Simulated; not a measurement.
# C3H4ClN3 at 3 levels of theory: results, times and hardware

C3H4ClN3 (SMILES Nn1cncc1Cl) has 11 atoms, and is taken here as neutral and with spin multiplicity 1. A run at the CCSD(T)/def2-SVP level (122 basis functions) took 25 s, on 2 threads of an Arm Neoverse V1. Every run below took under a minute.

Neighbour distances include: C–Cl 1.72 Å, N–N 1.39 Å, C–N 1.32 to 1.39 Å, C–C 1.39 Å. Single points, computed with an electronic-structure code. Hardware for each run: 2 threads of an Arm Neoverse V1.

| Method | Basis | Energy (hartree) | Correlation energy (hartree) | Wall time | Notes |
| --- | --- | --- | --- | --- | --- |
| MP2 | def2-TZVPP (284 functions) | −740.11140 | −1.27594 | 11 s | 11 frozen orbitals |
| CCSD(T) | def2-SVP (122 functions) | −739.45787 | −1.09756 | 25 s | 11 frozen orbitals |

No cost ratio is given, since the runs differ in settings.

Another geometry was used too. Neighbour distances include: C–Cl 1.71 Å, N–N 1.39 Å, C–N 1.30 to 1.38 Å, C–C 1.37 Å. Single point, run with an electronic-structure code. Settings: def2-SVP (122 functions); no search from other starts. r²SCAN-D4 took 2.8 s on 2 threads of an Arm Neoverse V1. Result: energy −740.60133 hartree, HOMO–LUMO gap 5.44 eV.

The CCSD(T)/def2-SVP run was launched with `dft run input.yaml --threads 2 --pin off --max-ram 5220MiB --events-out events.jsonl --progress --plain --runs-dir runs`.

Each time is the wall time of a single run on a host shared with other jobs, which makes it rough. The times of the program are those of a development build of December 2026. Unless noted, its times include a search for a lower state from other starts. Results belong to these settings; their convergence is not shown here.
